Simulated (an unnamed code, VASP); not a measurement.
The cost of calculations on Sn3Te

The system is a crystal of composition Sn3Te. A run at the r²SCAN level (4 atoms, 5×5×5 k mesh) took 1.7 min in VASP, with 1 MPI rank on an Intel Xeon (Emerald Rapids).

Starting cell: 4 atoms, space group Fm-3m, edges of 5.423 Å, angles of 60°, 28.20 Å³ per atom. Relaxation of cell and atoms, run with the unnamed code. Settings: plane waves to 420 eV with PAW; a 10×10×10 k mesh; no spin polarisation; PBE. Result: relaxed volume 28.10 Å³/atom, no gap.

Another cell: 4 atoms, space group Fm-3m, edges of 5.401 Å, angles of 60°, 27.85 Å³ per atom. Single point, run with VASP 6.6.1. Settings: plane waves to 550 eV with PAW (Sn_d, Te); a 5×5×5 k mesh; no spin polarisation. r²SCAN took 1.7 min with 1 MPI rank on an Intel Xeon (Emerald Rapids). Result: no gap, pressure 0.0 GPa.

The time of r²SCAN includes a first step with PBE, which took 29 s.

Each step of the r²SCAN run was launched with:
    mpirun -np 1 vasp_std > vasp.out

Each time is the wall time of a single run on a shared host, where other jobs can slow it. The unnamed code was a development build of December 2026. Results belong to these settings; their convergence is not shown here.
